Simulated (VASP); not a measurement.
# What LDA and r²SCAN cost for Gd

The system is a crystal of composition Gd. A relaxation of cell and atoms at the r²SCAN level (1 atom, 8×8×8 k mesh) finished in 19 min in VASP, with 1 MPI rank on an Intel Xeon Platinum 8559C (Emerald Rapids).

Starting cell: 1 atom, space group Fm-3m, edges of 3.606 Å, angles of 60°, 33.16 Å³ per atom. Relaxations of cell and atoms, computed with VASP 6.6.1. Further output: populations. Settings: spin-polarised.

| Method | Basis | k mesh | Relaxed volume (Å³/atom) | Gap (eV) | Net moment (μB) | Wall time | Hardware |
| --- | --- | --- | --- | --- | --- | --- | --- |
| LDA | PAW (Gd), 600 eV | 8×8×8 | 28.61 | none | 7.28 | 1.9 min | 1 MPI rank, Intel Xeon 6975P-C (Granite Rapids) |
| PBEsol | PAW (Gd), 600 eV | 16×16×16 | 30.54 | none | 7.34 | 8.9 min | 1 MPI rank, Intel Xeon 6975P-C (Granite Rapids) |
| r²SCAN | PAW (Gd), 800 eV | 8×8×8 | 35.14 | none | 8.19 | 19 min | 1 MPI rank, Intel Xeon Platinum 8559C (Emerald Rapids) |

No ratio to LDA is drawn for r²SCAN, since the runs differ in hardware and settings. The time of r²SCAN includes a first relaxation with PBE, which took 6.7 min. A busy host probably lengthened the run of LDA.

Each step of the r²SCAN run was launched with `mpirun -np 1 vasp_std > vasp.out`.

Times are wall-clock times, each measured once on a host shared with other jobs, which makes it rough. The results hold for the settings shown, and need not be converged.
